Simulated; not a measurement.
# How long does CCSD(T) take for AgSiNO?

AgSiNO has 4 atoms, and is taken here as neutral and with spin multiplicity 1. A run at the CCSD(T)/def2-TZVPP level (160 basis functions) finished in 2.9 min, on 1 thread of an Intel Xeon at 2.5 GHz (Skylake/Cascade Lake).

Neighbour distances: Ag–Si 2.85 Å, Ag–N 2.05 Å, Si–O 1.55 Å, Si–N 1.64 Å. Single points, computed with an electronic-structure code. Settings: core potential. Each run used 1 thread of an Intel Xeon at 2.5 GHz (Skylake/Cascade Lake).

| Method | Basis | Energy (hartree) | Correlation energy (hartree) | HOMO–LUMO gap (eV) | Dipole (D) | Wall time | Notes |
| --- | --- | --- | --- | --- | --- | --- | --- |
| PBE0 | def2-TZVPD (160 functions) | −566.21909 | – | 4.02 | 6.17 | 12 s | also forces |
| CCSD(T) | def2-TZVPP (160 functions) | −565.61143 | −1.24441 | – | – | 2.9 min | 7 frozen orbitals |

No ratio is drawn from the two times, since the runs differ in settings.

The CCSD(T)/def2-TZVPP run was launched with `dft run input.yaml --threads 1 --pin off --max-ram 2610MiB --events-out events.jsonl --progress --plain --runs-dir runs`.

Each time is the wall time of a single run on a shared host, where other jobs can slow it. The program was a development build of December 2026, and later builds may differ in speed. Unless noted, its times include a search for a lower state from other starts. Results belong to these settings; their convergence is not shown here.
